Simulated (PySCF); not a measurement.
# The cost of calculations on C4H8O2Si

C4H8O2Si (SMILES C=CO[SiH2]C(C)=O) has 15 atoms, and is taken here as neutral and with spin multiplicity 1. An NMR calculation at the PBE0/pcSseg-1 level (166 basis functions) took 43 s in PySCF, on 1 thread of an Intel Xeon at 2.5 GHz.

Neighbour distances include: Si–O 1.68 Å, Si–C 1.92 Å, C–O 1.21 to 1.35 Å, C–C 1.33 to 1.50 Å. NMR calculations, computed with PySCF 2.14.0 (with in-house routines). Settings: pcSseg-1 (166 functions); density fitting. Each one ran with 1 thread of an Intel Xeon at 2.5 GHz.

| Method | Mean C shielding (ppm) | Mean H shielding (ppm) | HOMO–LUMO gap (eV) | Wall time | Notes |
| --- | --- | --- | --- | --- | --- |
| PBE0 | 48.3 | 26.98 | 5.73 | 43 s | continuum solvent, methanol |
| ωB97X-D | 49.7 | 27.27 | 9.47 | 65 s |  |

No ratio is drawn from the two times, since the runs differ in settings.

Each time is the wall time of a single run on a shared host, where other jobs can slow it. Results belong to these settings; their convergence is not shown here.
